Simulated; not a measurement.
# GaSi2H6F: results and run times by method

GaSi2H6F has 10 atoms, and is taken here as neutral and with spin multiplicity 1. A run at the r²SCAN-D4/def2-SVP level (112 basis functions) took 0.94 s, on 2 threads of an Intel Xeon 6975P-C (Granite Rapids). Every run below took under ten seconds.

Neighbour distances: Ga–F 1.81 Å, Si–Si 2.32 Å, Si–H 1.46 to 1.48 Å. No bond of normal length joins GaF and Si2H6, which come within 3.04 Å. Single points, run with an electronic-structure code. Each one ran with 2 threads of an Intel Xeon 6975P-C (Granite Rapids).
- r²SCAN-D4 (def2-SVP, 112 functions; no search from other starts): 0.94 s; energy −2606.69880 hartree, HOMO–LUMO gap 4.80 eV
- HF (STO-3G, 47 functions): 0.78 s; energy −2573.55927 hartree

No cost ratio is given, since the runs differ in settings.

The r²SCAN-D4/def2-SVP run was launched with `dft run input.yaml --threads 2 --pin off --max-ram 4350MiB --events-out events.jsonl --progress --plain --runs-dir runs`.

Times are wall-clock times, each measured once on a shared host, where other jobs can slow it. The program was a development build of December 2026, and later builds may differ in speed. Unless noted, its times include a search for a lower state from other starts. The results hold for the settings shown, and need not be converged.
